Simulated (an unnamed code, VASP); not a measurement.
CoPb2TeO6: results and run times by method

The system is a crystal of composition CoPb2TeO6. A run at the r²SCAN level (10 atoms, 6×6×6 k mesh) took 20 min in VASP, with 1 MPI rank on an AMD EPYC (Zen 5).

Starting cell: 10 atoms, space group Fm-3m, edges of 5.713 Å, angles of 60°, 13.18 Å³ per atom. Relaxation of cell and atoms, computed with the unnamed code. Further output: populations. Settings: plane waves to 420 eV with PAW; an 8×8×8 k mesh; spin-polarised; PBE. Result: relaxed volume 13.20 Å³/atom, no gap, net moment 3.00 μB.

Another cell: 10 atoms, space group Fm-3m, edges of 5.661 Å, angles of 60°, 12.82 Å³ per atom. Single point with forces, stress, populations and fields on a grid, computed with VASP 6.6.1. Settings: plane waves to 660 eV with PAW (Co, O, Pb_d, Te); a 6×6×6 k mesh; spin-polarised. r²SCAN took 20 min with 1 MPI rank on an AMD EPYC (Zen 5). Result: no gap, pressure 0.0 GPa, largest force 0.467 eV/Å, net moment 3.00 μB.

The time of r²SCAN includes a first step with PBE, which took 5.2 min.

Each step of the r²SCAN run was launched with:
    mpirun -np 1 vasp_std > vasp.out

Each time is the wall time of a single run on a shared host, where other jobs can slow it. The unnamed code was a development build of December 2026. The results hold for the settings shown, and need not be converged.
